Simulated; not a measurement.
The cost of calculations on CH5GaN

CH5GaN (SMILES C.[NH+]#[Ga-2]) has 8 atoms, and is taken here with a charge of −1 and with spin multiplicity 1. A run at the r²SCAN-D4/def2-SVPD level (118 basis functions) took 1.6 s, on 2 threads of an Arm Neoverse V1. Every run below took under ten seconds.

Neighbour distances: Ga–N 1.69 Å, N–H 1.02 Å, C–H 1.08 to 1.10 Å. No bond of normal length joins CH4 and GaNH, which come within 2.31 Å. Single points, computed with an electronic-structure code. Hardware for each run: 2 threads of an Arm Neoverse V1.

Method     Basis                      Energy (hartree)  Wall time  Notes
r²SCAN-D4  def2-SVPD (118 functions)  −2020.34275       1.6 s      no search from other starts
HF         STO-3G (33 functions)      −1994.73989       0.18 s

No ratio is drawn from the two times, since the runs differ in settings.

The r²SCAN-D4/def2-SVPD run was launched with:
    dft run input.yaml --threads 2 --pin off --max-ram 4350MiB --events-out events.jsonl --progress --plain --runs-dir runs

Times are wall-clock times, each measured once on a host shared with other jobs, which makes it rough. The times of the program are those of a development build of December 2026. Unless noted, its times include a search for a lower state from other starts. The results hold for the settings shown, and need not be converged.
